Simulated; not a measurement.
# How long does r²SCAN take for LiBeB3H4?

LiBeB3H4 has 9 atoms, and is taken here as neutral and with spin multiplicity 1. A run at the r²SCAN-D4/def2-SVP level (80 basis functions) took 1.2 s, on 2 threads of an Arm Neoverse V2. Every run below took under ten seconds.

Neighbour distances include: B–B 1.59 to 1.67 Å, Be–B 1.86 Å, Li–B 2.10 to 2.18 Å, B–H 1.19 to 1.20 Å. Single points, run with an electronic-structure code. Each run used 2 threads of an Arm Neoverse V2.
- r²SCAN-D4 (def2-SVP, 80 functions; no search from other starts): 1.2 s; energy −99.02953 hartree
- HF (STO-3G, 29 functions): 0.10 s; energy −97.12192 hartree

No ratio is drawn from the two times, since the runs differ in settings.

The r²SCAN-D4/def2-SVP run was launched with `dft run input.yaml --threads 2 --pin off --max-ram 4350MiB --events-out events.jsonl --progress --plain --runs-dir runs`.

Each time is the wall time of a single run on a host shared with other jobs, which makes it rough. The times of the program are those of a development build of December 2026. Unless noted, its times include a search for a lower state from other starts. The results hold for the settings shown, and need not be converged.
